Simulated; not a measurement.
# What PBE and CCSD(T) cost for Be5

Be5 has 5 atoms, and is taken here as neutral and with spin multiplicity 5, which need not be its ground state. A run at the CCSD(T)/def2-TZVPP level (95 basis functions) finished in 5.5 s, on 4 threads of an Arm Neoverse V2, building on an earlier run. Every run below took under ten seconds.

Neighbour distances: Be–Be 2.03 to 2.34 Å. Single points, computed with an electronic-structure code. Settings: unrestricted; no search from other starts. Hardware for each run: 4 threads of an Arm Neoverse V2.

| Method | Basis | Energy (hartree) | Correlation energy (hartree) | Wall time | Notes |
| --- | --- | --- | --- | --- | --- |
| BLYP | def2-TZVP (95 functions) | −73.43142 | – | 1.3 s | started from an earlier run |
| PBE | def2-TZVP (95 functions) | −73.33625 | – | 1.3 s | started from an earlier run |
| r²SCAN | def2-TZVP (95 functions) | −73.44561 | – | 2.6 s | started from an earlier run |
| HF | STO-3G (25 functions) | −71.89613 | – | 0.15 s |  |
| B3LYP | def2-TZVP (95 functions) | −73.49337 | – | 1.5 s | started from an earlier run |
| HSE06 | def2-TZVP (95 functions) | −73.35239 | – | 1.5 s | started from an earlier run |
| ωB97M-V | def2-TZVP (95 functions) | −73.41017 | – | 9.5 s | started from an earlier run |
| MP2 | def2-TZVP (95 functions) | −73.24819 | −0.31365 | 0.96 s | no frozen orbitals; started from an earlier run |
| RPA@PBE | def2-TZVP (95 functions) | −73.56920 | −0.66062 | 1.7 s | no frozen orbitals; started from an earlier run |
| CCSD(T) | def2-TZVPP (95 functions) | −73.31206 | −0.37752 | 5.5 s | no frozen orbitals; started from an earlier run |

No ratio to PBE/def2-TZVP is drawn for the higher levels, because of different settings or a start from an earlier run. ⟨S²⟩ of the unrestricted determinant reaches 6.16, against 6.00 for a pure spin state.

The CCSD(T)/def2-TZVPP run was launched with `dft run in.yaml --threads 4 --pin off --events-out ev --progress --plain --max-ram 3916MiB`.

Each time is the wall time of a single run on a shared host, where other jobs can slow it. The program was a development build of December 2026, and later builds may differ in speed. Results belong to these settings; their convergence is not shown here.
